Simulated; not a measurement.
# Timings for CH6BrSi2: LDA, CCSD(T) and more

CH6BrSi2 (SMILES C[Si]([SiH3])Br) has 10 atoms, and is taken here as neutral and with spin multiplicity 2. A run at the CCSD(T)/def2-TZVPP level (247 basis functions) needed 7.0 s, on one NVIDIA H100 GPU and 2 threads of an AMD EPYC 7R13 (Zen 3). Every run below took under a minute.

Neighbour distances include: Si–Br 2.24 Å, Si–Si 2.34 Å, Si–C 1.87 Å, Si–H 1.48 to 1.49 Å. Single points, run with an electronic-structure code. Settings: unrestricted.

| Method | Basis | Energy (hartree) | Correlation energy (hartree) | Dipole (D) | Wall time | Hardware | Notes |
| --- | --- | --- | --- | --- | --- | --- | --- |
| LDA | def2-TZVPP (247 functions) | −3188.61182 | – | – | 2.9 s | 2 threads, AMD EPYC 7R13 (Zen 3) |  |
| revPBE-D4 | def2-TZVPP (247 functions) | −3194.57462 | – | – | 5.5 s | 2 threads, AMD EPYC 7R13 (Zen 3) |  |
| B97M-V | def2-TZVPP (247 functions) | −3194.29330 | – | – | 22 s | 2 threads, AMD EPYC 7R13 (Zen 3) |  |
| r²SCAN-D4 | def2-TZVPP (247 functions) | −3194.81359 | – | 1.84 | 12 s | 2 threads, AMD EPYC 7R13 (Zen 3) | also forces |
| HSE06-D4 | def2-TZVPP (247 functions) | −3194.30720 | – | – | 14 s | 2 threads, AMD EPYC 7R13 (Zen 3) |  |
| PBE0-D4 | def2-TZVPP (247 functions) | −3194.31925 | – | – | 12 s | 2 threads, AMD EPYC 7R13 (Zen 3) |  |
| r²SCAN0-D4 | def2-TZVPP (247 functions) | −3194.80370 | – | – | 17 s | 2 threads, AMD EPYC 7R13 (Zen 3) |  |
| B2PLYP | def2-TZVPP (247 functions) | −3194.23188 | – | – | 14 s | 2 threads, AMD EPYC 7R13 (Zen 3) | 20 frozen orbitals |
| MP2 | def2-QZVPP (466 functions) | −3192.79845 | −1.02644 | – | 3.9 s | 1 × NVIDIA H100 + 2 threads, AMD EPYC 7R13 (Zen 3) | 20 frozen orbitals |
| RPA@PBE | def2-TZVPP (247 functions) | −3192.81485 | −1.17161 | – | 10 s | 2 threads, AMD EPYC 7R13 (Zen 3) | 20 frozen orbitals |
| CCSD(T) | def2-TZVPP (247 functions) | −3192.46234 | −0.75924 | – | 7.0 s | 1 × NVIDIA H100 + 2 threads, AMD EPYC 7R13 (Zen 3) | 20 frozen orbitals |

No ratio to LDA/def2-TZVPP is drawn for the higher levels, because of different hardware or settings or searches for a lower state.

The CCSD(T)/def2-TZVPP run was launched with `dft run in.yaml --threads 2 --pin off --events-out ev --progress --plain --max-ram 22528MiB --backend cuda --devices 0, --max-vram 18GiB`.

Each time is the wall time of a single run on a host shared with other jobs, which makes it rough. Other jobs may have used the GPU too. The times of the program are those of a development build of December 2026. Unless noted, its times include a search for a lower state from other starts. The results hold for the settings shown, and need not be converged.
